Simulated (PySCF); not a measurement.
C6H8O2 at 2 levels of theory: results, times and hardware

C6H8O2 (SMILES CC(=O)C1=COCC1) has 16 atoms, and is taken here as neutral and with spin multiplicity 1. An NMR calculation at the PBE0/pcSseg-1 level (176 basis functions) took 25 s in PySCF, on 1 thread of an Arm Neoverse V1. Every run below took under a minute.

Neighbour distances: C–O 1.21 to 1.43 Å, C–C 1.34 to 1.54 Å, C–H 1.08 to 1.09 Å. NMR calculations, computed with PySCF 2.14.0 (with in-house routines). Settings: density fitting. Hardware for each run: 1 thread of an Arm Neoverse V1.

Method  Basis                     Mean C shielding (ppm)  Mean H shielding (ppm)  HOMO–LUMO gap (eV)  Wall time  Notes
KT3     MINI (48 functions)       143.1                   26.54                   3.27                5.8 s      continuum solvent, acetonitrile
PBE0    pcSseg-1 (176 functions)  83.5                    28.08                   5.54                25 s       also field gradients

No ratio is drawn from the two times, since the runs differ in settings.

Each time is the wall time of a single run on a shared host, where other jobs can slow it. The results hold for the settings shown, and need not be converged.
